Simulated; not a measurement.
# CH5BGeTe at 3 levels of theory: results, times and hardware

CH5BGeTe has 9 atoms, and is taken here with a charge of +1 and with spin multiplicity 2. A run at the r²SCANh-D3(BJ)/STO-3G level (60 basis functions) took 5.0 s, on 4 threads of an Arm Neoverse V1. Every run below took under ten seconds.

Neighbour distances include: Ge–Te 3.18 Å, C–Te 2.15 Å, B–Te 2.38 Å, Ge–C 2.00 Å. Single points with forces, computed with an electronic-structure code. Each run used 4 threads of an Arm Neoverse V1.
- PBEsol-D3(BJ)-ATM (def2-TZVPP, 230 functions; restricted open-shell; core potential): 9.0 s; energy −2408.14965 hartree
- revPBE (def2-mTZVP, 125 functions; restricted open-shell; core potential): 5.5 s; energy −2410.48069 hartree
- r²SCANh-D3(BJ) (STO-3G, 60 functions; unrestricted): 5.0 s; energy −8667.46715 hartree

No ratio to PBEsol-D3(BJ)-ATM/def2-TZVPP is drawn for r²SCANh-D3(BJ)/STO-3G, since the runs differ in settings.

The r²SCANh-D3(BJ)/STO-3G run was launched with `dft run in.yaml --threads 4 --pin off --events-out ev --progress --plain --max-ram 10444MiB`.

Each time is the wall time of a single run on a shared host, where other jobs can slow it. The times of the program are those of a development build of December 2026. Unless noted, its times include a search for a lower state from other starts. The results hold for the settings shown, and need not be converged.
